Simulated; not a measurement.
C4H6O4: results and run times by method

C4H6O4 (SMILES COC(=O)OC(C)=O) has 14 atoms, and is taken here as neutral and with spin multiplicity 1. A run at the CCSD(T)/def2-SVP level (142 basis functions) needed 45 s, on 4 threads of an Arm Neoverse V1. Every run below took under a minute.

Neighbour distances: C–O 1.19 to 1.42 Å, C–C 1.49 Å, C–H 1.10 Å. Single points, run with an electronic-structure code. Each run used 4 threads of an Arm Neoverse V1.

Method   Basis                       Energy (hartree)  Correlation energy (hartree)  Wall time  Notes
MP2      def2-TZVPP (332 functions)  −456.20197        −1.56635                      8.7 s      8 frozen orbitals
CCSD(T)  def2-SVP (142 functions)    −455.43177        −1.33474                      45 s       8 frozen orbitals

No cost ratio is given, since the runs differ in settings.

Another geometry was used too. Neighbour distances: C–O 1.19 to 1.42 Å, C–C 1.50 Å, C–H 1.09 Å. Single point, run with an electronic-structure code. Settings: def2-SVP (142 functions); no search from other starts. r²SCAN-D4 took 1.9 s on 4 threads of an Arm Neoverse V1. Result: energy −456.37522 hartree.

The CCSD(T)/def2-SVP run was launched with:
    dft run input.yaml --threads 4 --pin off --max-ram 8700MiB --events-out events.jsonl --progress --plain --runs-dir runs

Each time is the wall time of a single run on a shared host, where other jobs can slow it. The program was a development build of December 2026, and later builds may differ in speed. Unless noted, its times include a search for a lower state from other starts. Results belong to these settings; their convergence is not shown here.
